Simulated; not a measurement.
# CH8AlNOSi at 8 levels of theory: results, times and hardware

CH8AlNOSi (SMILES C[O][Al]([NH2])[SiH3]) has 13 atoms, and is taken here as neutral and with spin multiplicity 1. A run at the CCSD(T)/def2-TZVPP level (289 basis functions) took 4.2 min, on 4 threads of an Arm Neoverse V1.

Neighbour distances include: Al–Si 2.45 Å, Al–O 1.69 Å, Al–N 1.76 Å, C–O 1.39 Å. Single points, computed with an electronic-structure code. Hardware for each run: 4 threads of an Arm Neoverse V1.

| Method | Basis | Energy (hartree) | Correlation energy (hartree) | HOMO–LUMO gap (eV) | Dipole (D) | Wall time | Notes |
| --- | --- | --- | --- | --- | --- | --- | --- |
| PBE-D4 | def2-TZVPP (289 functions) | −704.49508 | – | 4.62 | 0.74 | 3.3 s | also forces |
| r²SCAN-D4 | def2-TZVPP (289 functions) | −704.84045 | – | 5.13 | 0.71 | 6.5 s | also forces |
| PBE0-D4 | def2-TZVPP (289 functions) | −704.55879 | – | 6.77 | – | 4.1 s |  |
| ωB97M-V | def2-TZVPP (289 functions) | −704.86922 | – | 10.70 | 0.66 | 15 s | also forces |
| ωB97X-V | def2-TZVPP (289 functions) | −704.84585 | – | 11.16 | – | 11 s |  |
| B2PLYP | def2-TZVPP (289 functions) | −704.61716 | – | – | – | 7.5 s | 13 frozen orbitals |
| MP2 | def2-QZVPP (551 functions) | −703.78154 | −0.89217 | – | – | 31 s | 13 frozen orbitals |
| CCSD(T) | def2-TZVPP (289 functions) | −703.77966 | −0.91525 | – | – | 4.2 min | 13 frozen orbitals |

With matching settings and hardware, r²SCAN-D4/def2-TZVPP took about 2.0 times as long as PBE-D4/def2-TZVPP, and ωB97M-V/def2-TZVPP about 4.5 times. No ratio to PBE-D4/def2-TZVPP is drawn for the other higher levels, since the runs differ in settings.

The CCSD(T)/def2-TZVPP run was launched with `dft run in.yaml --threads 4 --pin off --events-out ev --progress --plain --max-ram 10444MiB`.

Each time is the wall time of a single run on a host shared with other jobs, which makes it rough. The times of the program are those of a development build of December 2026. Unless noted, its times include a search for a lower state from other starts. The results hold for the settings shown, and need not be converged.
